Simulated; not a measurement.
# How long does CCSD(T) take for C5H12FN?

C5H12FN (SMILES CC(N)C(C)CF) has 19 atoms, and is taken here as neutral and with spin multiplicity 1. A run at the CCSD(T)/def2-SVP level (158 basis functions) finished in 41 s, on 4 threads of an Arm Neoverse V2.

Neighbour distances include: C–F 1.38 Å, C–N 1.46 Å, C–C 1.52 to 1.54 Å, N–H 1.02 Å. Single points, run with an electronic-structure code. Each one ran with 4 threads of an Arm Neoverse V2.
- MP2 (def2-TZVPP, 385 functions; 7 frozen orbitals): 9.0 s; energy −351.69113 hartree, correlation energy −1.34264 hartree
- CCSD(T) (def2-SVP, 158 functions; 7 frozen orbitals): 41 s; energy −351.13251 hartree, correlation energy −1.18540 hartree

No cost ratio is given, since the runs differ in settings.

Another geometry was used too. Neighbour distances include: C–F 1.38 Å, C–N 1.46 Å, C–C 1.53 to 1.54 Å, N–H 1.01 Å. Single point, run with an electronic-structure code. Settings: def2-SVP (158 functions); no search from other starts. r²SCAN-D4 took 1.8 s on 4 threads of an Arm Neoverse V2. Result: energy −351.88593 hartree.

The CCSD(T)/def2-SVP run was launched with `dft run input.yaml --threads 4 --pin off --max-ram 7830MiB --events-out events.jsonl --progress --plain --runs-dir runs`.

Each time is the wall time of a single run on a host shared with other jobs, which makes it rough. The times of the program are those of a development build of December 2026. Unless noted, its times include a search for a lower state from other starts. The results hold for the settings shown, and need not be converged.
